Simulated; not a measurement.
# How long does HSE06 take for MoSi47C48?

The system is a supercell of composition MoSi47C48 with a charge of −1 per cell. A run at the HSE06 level (96 atoms, 1×1×1 shifted k mesh) needed 16 min, on 7 threads of an Arm Neoverse V2.

Starting cell: 96 atoms, edges of 9.234, 10.663 and 10.076 Å, angles of 90°, 10.33 Å³ per atom. Relaxation of the atoms, computed with an electronic-structure code. Further output: populations. Settings: plane waves to 420 eV with PAW; a 1×1×1 shifted k mesh; spin-polarised; symmetry off. PBEsol took 4.0 min on 7 threads of an Arm Neoverse V2. Result: gap 0.28 eV, net moment 1.00 μB.

Cell: 96 atoms, edges of 9.234, 10.663 and 10.076 Å, angles of 90°, 10.33 Å³ per atom. Its atoms' positions may differ from those above. Single point with forces, populations and analysis of states, computed with an electronic-structure code. Settings: plane waves to 420 eV with PAW; a 1×1×1 shifted k mesh; spin-polarised; symmetry off. HSE06 took 16 min on 7 threads of an Arm Neoverse V2. Result: largest force 0.453 eV/Å.

At one k point in this cell, the results of HSE06 may be off.

Each time is the wall time of a single run on a host shared with other jobs, which makes it rough. The program was a development build of December 2026, and later builds may differ in speed. With spin, its times can include a search for a lower state. Gaps lie between the cell's highest filled and lowest empty level on the k mesh. Results belong to these settings; their convergence is not shown here.
